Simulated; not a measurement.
# C2HSi2 at 6 levels of theory: results, times and hardware

C2HSi2 has 5 atoms, and is taken here as neutral and with spin multiplicity 2. A run at the CCSD(T)/def2-TZVPP level (160 basis functions) took 71 s, on 2 threads of an Arm Neoverse V1.

Neighbour distances: Si–C 1.81 to 1.82 Å, C–C 1.44 Å, Si–H 1.50 Å. Single points, computed with an electronic-structure code. Settings: def2-TZVPP (160 functions); unrestricted. Hardware for each run: 2 threads of an Arm Neoverse V1.

| Method | Energy (hartree) | Correlation energy (hartree) | Wall time | Notes |
| --- | --- | --- | --- | --- |
| PBE-D4 | −655.27261 | – | 4.1 s |  |
| r²SCAN-D4 | −655.55991 | – | 10 s |  |
| B3LYP-D4 | −655.70079 | – | 5.5 s |  |
| PBE0-D4 | −655.32404 | – | 5.5 s |  |
| ωB97M-V | −655.59917 | – | 17 s |  |
| CCSD(T) | −654.58769 | −0.53647 | 71 s | 12 frozen orbitals |

No ratio to PBE-D4 is drawn for the higher levels, because of different settings or searches for a lower state.

The CCSD(T) run was launched with `dft run in.yaml --threads 2 --pin off --events-out ev --progress --plain --max-ram 4352MiB`.

Times are wall-clock times, each measured once on a host shared with other jobs, which makes it rough. The program was a development build of December 2026, and later builds may differ in speed. Unless noted, its times include a search for a lower state from other starts. The results hold for the settings shown, and need not be converged.
